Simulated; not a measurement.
What r²SCAN and CCSD(T) cost for C7H10

C7H10 (SMILES CC1=CCCC=C1) has 17 atoms, and is taken here as neutral and with spin multiplicity 1. A run at the CCSD(T)/def2-SVP level (148 basis functions) took 85 s, on 2 threads of an Intel Xeon at 2.5 GHz (Skylake/Cascade Lake). Every run below took under five minutes.

Neighbour distances: C–C 1.35 to 1.54 Å, C–H 1.09 to 1.11 Å. Single points, run with an electronic-structure code. Each one ran with 2 threads of an Intel Xeon at 2.5 GHz (Skylake/Cascade Lake).

Method   Basis                       Energy (hartree)  Correlation energy (hartree)  Wall time  Notes
MP2      def2-TZVPP (357 functions)  −272.11818        −1.15159                      43 s       7 frozen orbitals
CCSD(T)  def2-SVP (148 functions)    −271.73344        −1.05838                      85 s       7 frozen orbitals

No ratio is drawn from the two times, since the runs differ in settings.

Another geometry was used too. Neighbour distances: C–C 1.33 to 1.53 Å, C–H 1.08 to 1.10 Å. Single point, computed with an electronic-structure code. Settings: def2-SVP (148 functions); no search from other starts. r²SCAN-D4 took 5.4 s on 2 threads of an Intel Xeon at 2.5 GHz (Skylake/Cascade Lake). Result: energy −272.36801 hartree, HOMO–LUMO gap 3.89 eV.

The CCSD(T)/def2-SVP run was launched with:
    dft run input.yaml --threads 2 --pin off --max-ram 5220MiB --events-out events.jsonl --progress --plain --runs-dir runs

Each time is the wall time of a single run on a host shared with other jobs, which makes it rough. The program was a development build of December 2026, and later builds may differ in speed. Unless noted, its times include a search for a lower state from other starts. Results belong to these settings; their convergence is not shown here.
